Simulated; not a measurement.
# The cost of calculations on Zr4Sb

The system is a crystal of composition Zr4Sb. A run at the r²SCAN level (5 atoms, 12×12×12 k mesh) finished in 39 s, on 1 thread of an AMD EPYC 9R45 (Zen 5). Every run below took under five minutes.

Cell: 5 atoms, space group R-3m, edges of 12.361 Å, angles of 15.5°, 23.58 Å³ per atom. Single points with forces and stress, computed with an electronic-structure code. Settings: a 12×12×12 k mesh; no spin polarisation. Hardware for each run: 1 thread of an AMD EPYC 9R45 (Zen 5).

| Method | Basis | Gap (eV) | Pressure (GPa) | Largest force (eV/Å) | Wall time | Notes |
| --- | --- | --- | --- | --- | --- | --- |
| PBE | PAW, 420 eV | none | 0.0 | 0.001 | 74 s | also bands on a path, DOS, Bader charges and populations |
| r²SCAN | PAW, 500 eV | none | 0.3 | 0.102 | 39 s |  |

No ratio is drawn from the two times, since the runs differ in settings.

The r²SCAN run was launched with `dft run input.yaml --threads 1 --pin off --max-ram 2560MiB --backend cpu --events-out ev --progress --plain --runs-dir out`.

Times are wall-clock times, each measured once on a host shared with other jobs, which makes it rough. The times of the program are those of a development build of December 2026. Results belong to these settings; their convergence is not shown here.
